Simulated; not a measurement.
# What HF and r²SCAN cost for LiBeNO3

LiBeNO3 has 6 atoms, and is taken here as neutral and with spin multiplicity 1. A run at the r²SCAN-D4/def2-SVP level (74 basis functions) took 1.1 s, on 2 threads of an Arm Neoverse V2. Every run below took under ten seconds.

Neighbour distances include: N–O 1.33 to 1.40 Å, Be–O 1.55 to 1.67 Å, Be–N 1.62 Å, Li–O 1.82 Å. Single points, computed with an electronic-structure code. Each run used 2 threads of an Arm Neoverse V2.
- r²SCAN-D4 (def2-SVP, 74 functions; no search from other starts): 1.1 s; energy −302.24466 hartree
- HF (STO-3G, 30 functions): 0.10 s; energy −297.09289 hartree

No ratio is drawn from the two times, since the runs differ in settings.

The r²SCAN-D4/def2-SVP run was launched with `dft run input.yaml --threads 2 --pin off --max-ram 4350MiB --events-out events.jsonl --progress --plain --runs-dir runs`.

Times are wall-clock times, each measured once on a host shared with other jobs, which makes it rough. The program was a development build of December 2026, and later builds may differ in speed. Unless noted, its times include a search for a lower state from other starts. The results hold for the settings shown, and need not be converged.
